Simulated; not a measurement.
# The cost of calculations on Mo2Se3S

The system is a crystal of composition Mo2Se3S. A run at the HSE06 level (6 atoms, 9×9×2 k mesh) needed 4.9 min, on 4 threads of an Intel Xeon at 2.7 GHz. Every run below took under ten minutes.

Starting cell: 6 atoms, space group P3m1, edges of 3.267, 3.267 and 13.691 Å, angles of 90°, 90° and 120°, 21.09 Å³ per atom. Relaxations of cell and atoms, run with an electronic-structure code. Settings: a 9×9×2 k mesh; no spin polarisation.

| Method | Basis | Relaxed volume (Å³/atom) | Gap (eV) | Wall time | Hardware |
| --- | --- | --- | --- | --- | --- |
| LDA | PAW, 420 eV | 18.77 | 0.76 | 48 s | 4 threads, AMD EPYC 7R43 (Zen 3) |
| PBEsol | PAW, 420 eV | 19.69 | 0.96 | 37 s | 4 threads, Intel Xeon at 2.7 GHz |
| r²SCAN+rVV10 | PAW, 500 eV | 19.97 | 0.85 | 1.9 min | 4 threads, Intel Xeon at 2.7 GHz |

No ratio to LDA is drawn for r²SCAN+rVV10, since the runs differ in hardware and settings.

Another cell: 6 atoms, space group P3m1, edges of 3.197, 3.197 and 12.186 Å, angles of 90°, 90° and 120°, 17.98 Å³ per atom. Single points with forces, stress and bands on a path, computed with an electronic-structure code. Settings: plane waves to 420 eV with PAW; no spin polarisation. Each run used 4 threads of an Intel Xeon at 2.7 GHz.

| Method | k mesh | Gap (eV) | Pressure (GPa) | Largest force (eV/Å) | Wall time |
| --- | --- | --- | --- | --- | --- |
| PBEsol-D3(BJ) | 12×12×4 | 0.49 | 0.0 | 0.001 | 17 s |
| HSE06 | 9×9×2 | 1.11 | 4.8 | 0.390 | 4.9 min |

No ratio is drawn from the two times, since the runs differ in settings.

The HSE06 run was launched with `dft run input.yaml --threads 4 --pin off --max-ram 6144MiB --backend cpu --events-out ev --progress --plain --runs-dir out`.

Each time is the wall time of a single run on a shared host, where other jobs can slow it. The times of the program are those of a development build of December 2026. Gaps are read on the k mesh, which can miss the band edges. Results belong to these settings; their convergence is not shown here.
